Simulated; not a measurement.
# LuPo: results and run times by method

The system is a crystal of composition LuPo. A run at the r²SCAN+rVV10 level (2 atoms, 8×8×8 k mesh) finished in 7.2 s, on 2 threads of an AMD EPYC 7R43 (Zen 3). Every run below took under a minute.

Cell: 2 atoms, space group Fm-3m, edges of 4.355 Å, angles of 60°, 29.20 Å³ per atom. Single points with forces and stress, run with an electronic-structure code. Settings: an 8×8×8 k mesh; no spin polarisation.

| Method | Basis | Gap (eV) | Pressure (GPa) | Wall time | Hardware | Notes |
| --- | --- | --- | --- | --- | --- | --- |
| PBE | all-electron LAPW | none | 2.8 | 29 s | 1 thread, Intel Xeon Platinum 8259CL (Cascade Lake) | also bands on a path |
| revPBE | all-electron LAPW | none | 4.1 | 29 s | 1 thread, Intel Xeon Platinum 8259CL (Cascade Lake) | also bands on a path |
| r²SCAN+rVV10 | PAW, 600 eV | none | 0.5 | 7.2 s | 2 threads, AMD EPYC 7R43 (Zen 3) | also fields on a grid |

No ratio to PBE is drawn for r²SCAN+rVV10, since the runs differ in hardware and settings.

The r²SCAN+rVV10 run was launched with `dft run input.yaml --threads 2 --pin off --max-ram 5120MiB --backend cpu --events-out ev --progress --plain --runs-dir out`.

Times are wall-clock times, each measured once on a host shared with other jobs, which makes it rough. The program was a development build of December 2026, and later builds may differ in speed. Results belong to these settings; their convergence is not shown here.
